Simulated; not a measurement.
How long does PBE0 take for CdIn3?

The system is a crystal of composition CdIn3. A run at the PBE0 level (4 atoms, 6×6×6 k mesh) finished in 2.1 min, on 2 threads of an Intel Xeon Platinum 8488C (Sapphire Rapids). Every run below took under five minutes.

Starting cell: 4 atoms, space group Fm-3m, edges of 5.269 Å, angles of 60°, 25.85 Å³ per atom. Relaxations of cell and atoms, run with an electronic-structure code. Settings: a 12×12×12 k mesh; no spin polarisation.

Method  Basis        Relaxed volume (Å³/atom)  Gap (eV)  Wall time  Hardware
PBE     PAW, 420 eV  26.86                     none      44 s       1 thread, Arm Neoverse V2
r²SCAN  PAW, 500 eV  25.72                     none      95 s       1 thread, Arm Neoverse V1

No cost ratio is given, since the runs differ in hardware and settings.

Another cell: 4 atoms, space group Fm-3m, edges of 5.338 Å, angles of 60°, 26.89 Å³ per atom. Single points with forces and stress, computed with an electronic-structure code. Settings: plane waves to 420 eV with PAW; a 6×6×6 k mesh; no spin polarisation.

Method  Gap (eV)  Pressure (GPa)  Wall time  Hardware                                                Notes
PBE     none      0.0             1.4 s      2 threads, Arm Neoverse V2
PBE0    none      −0.9            2.1 min    2 threads, Intel Xeon Platinum 8488C (Sapphire Rapids)  also DOS, populations and fields on a grid

No cost ratio is given, since the runs differ in hardware and settings.

The PBE0 run was launched with:
    dft run input.yaml --threads 2 --pin off --max-ram 5120MiB --backend cpu --events-out ev --progress --plain --runs-dir out

Each time is the wall time of a single run on a shared host, where other jobs can slow it. The program was a development build of December 2026, and later builds may differ in speed. Results belong to these settings; their convergence is not shown here.
